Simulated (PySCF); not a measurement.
C3H12Ge2Si at 2 levels of theory: results, times and hardware

C3H12Ge2Si (SMILES [SiH3][GeH]([GeH3])[CH]1CC1) has 18 atoms, and is taken here as neutral and with spin multiplicity 1. An NMR calculation at the PBE0/pcSseg-1 level (217 basis functions) needed 80 s in PySCF, on 1 thread of an Arm Neoverse N1.

Neighbour distances include: Ge–Ge 2.43 Å, Ge–Si 2.38 Å, Ge–C 1.95 Å, C–C 1.50 to 1.51 Å. NMR calculations, run with PySCF 2.14.0 (with in-house routines). Settings: pcSseg-1 (217 functions); density fitting. Each one ran with 1 thread of an Arm Neoverse N1.

Method  Mean C shielding (ppm)  Mean H shielding (ppm)  HOMO–LUMO gap (eV)  Wall time  Notes
KT3     177.5                   29.13                   5.80                87 s
PBE0    181.7                   28.99                   7.54                80 s       continuum solvent, tetrahydrofuran

No ratio is drawn from the two times, since the runs differ in settings.

Times are wall-clock times, each measured once on a host shared with other jobs, which makes it rough. The results hold for the settings shown, and need not be converged.
